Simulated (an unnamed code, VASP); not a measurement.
# LiSi16: results and run times by method

The system is a supercell of composition LiSi16 with a charge of +1 per cell. A relaxation of the atoms at the r²SCAN level (17 atoms, 2×2×2 k mesh) took 51 s in the unnamed code, on 2 threads of an Intel Xeon Platinum 8375C (Ice Lake).

Starting cell: 17 atoms, edges of 7.679 Å, angles of 60°, 18.84 Å³ per atom. Relaxation of the atoms, run with the unnamed code. Further output: fields on a grid. Settings: plane waves to 500 eV with PAW; a 2×2×2 k mesh; no spin polarisation. r²SCAN took 51 s on 2 threads of an Intel Xeon Platinum 8375C (Ice Lake). Result: gap 0.83 eV.

Cell: 17 atoms, edges of 7.679 Å, angles of 60°, 18.84 Å³ per atom. Its atoms' positions may differ from those above. Single point with forces and stress, run with VASP 6.6.1. Settings: plane waves to 520 eV with PAW (Li_sv, Si); a 2×2×2 k mesh; no spin polarisation; PBE. Result: largest force 0.006 eV/Å.

The r²SCAN run was launched with `dft run input.yaml --threads 2 --pin off --max-ram 5120MiB --backend cpu --events-out ev --progress --plain --runs-dir out`.

Each time is the wall time of a single run on a host shared with other jobs, which makes it rough. The unnamed code was a development build of December 2026, and later builds may differ in speed. Gaps lie between the cell's highest filled and lowest empty level on the k mesh. Results belong to these settings; their convergence is not shown here.
